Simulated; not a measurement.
Ga32As31Te at 2 levels of theory: results, times and hardware

The system is a supercell of composition Ga32As31Te with a charge of −1 per cell. A run at the HSE06 level (64 atoms, 1×1×1 shifted k mesh) needed 40 s, on one NVIDIA GB200 GPU and 8 threads of an Arm Neoverse V2. Every run below took under a minute.

Cell: 64 atoms, edges of 11.320 Å, angles of 90°, 22.67 Å³ per atom. Single points with forces, populations and analysis of states, computed with an electronic-structure code. Settings: a 1×1×1 shifted k mesh; no spin polarisation; symmetry off. Each one ran with one NVIDIA GB200 GPU and 8 threads of an Arm Neoverse V2.

Method  Basis        Gap (eV)  Largest force (eV/Å)  Wall time
r²SCAN  PAW, 500 eV  0.43      0.045                 6.2 s
HSE06   PAW, 420 eV  –         0.045                 40 s

No ratio is drawn from the two times, since the runs differ in settings. At one k point in this cell, the results of HSE06 may be off.

The HSE06 run was launched with:
    dft run in.yaml --threads 8 --pin off --max-ram 118750MiB --runs-dir r --events-out ev --progress --plain --backend cuda --devices 0, --max-vram 170GiB

Times are wall-clock times, each measured once on a shared host, where other jobs can slow it. Other jobs may have used the GPU too. The times of the program are those of a development build of December 2026. Gaps lie between the cell's highest filled and lowest empty level on the k mesh. The results hold for the settings shown, and need not be converged.
